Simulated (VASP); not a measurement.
What PBEsol and r²SCAN cost for FeAg2SnSe4

The system is a crystal of composition FeAg2SnSe4. A run at the r²SCAN level (8 atoms, 5×5×5 k mesh) finished in 14 min in VASP, with 1 MPI rank on an AMD EPYC (Zen 5).

Cell: 8 atoms, space group I-42m, edges of 5.981, 5.981 and 7.106 Å, angles of 65.1°, 65.1° and 90°, 25.54 Å³ per atom. Single point with forces, stress and fields on a grid, computed with VASP 6.6.1. Settings: plane waves to 600 eV with PAW (Ag, Fe, Se, Sn_d); a 4×4×4 k mesh; no spin polarisation; symmetry off. PBEsol took 7.3 min with 1 MPI rank on an AMD EPYC (Zen 5). Result: no gap, pressure −1.6 GPa, largest force 1.849 eV/Å.

The forces show that the atoms are well away from equilibrium.

Another cell: 8 atoms, space group I-42m, edges of 5.896, 5.896 and 7.005 Å, angles of 65.1°, 65.1° and 90°, 24.46 Å³ per atom. Single point with forces, stress and fields on a grid, run with VASP 6.6.1. Settings: plane waves to 660 eV with PAW (Ag, Fe, Se, Sn_d); a 5×5×5 k mesh; no spin polarisation. r²SCAN took 14 min with 1 MPI rank on an AMD EPYC (Zen 5). Result: no gap, pressure 2.8 GPa, largest force 2.157 eV/Å.

The forces show that the atoms are well away from equilibrium. The time of r²SCAN includes a first step with PBE, which took 3.8 min.

Each step of the r²SCAN run was launched with:
    mpirun -np 1 vasp_std > vasp.out

Times are wall-clock times, each measured once on a shared host, where other jobs can slow it. The results hold for the settings shown, and need not be converged.
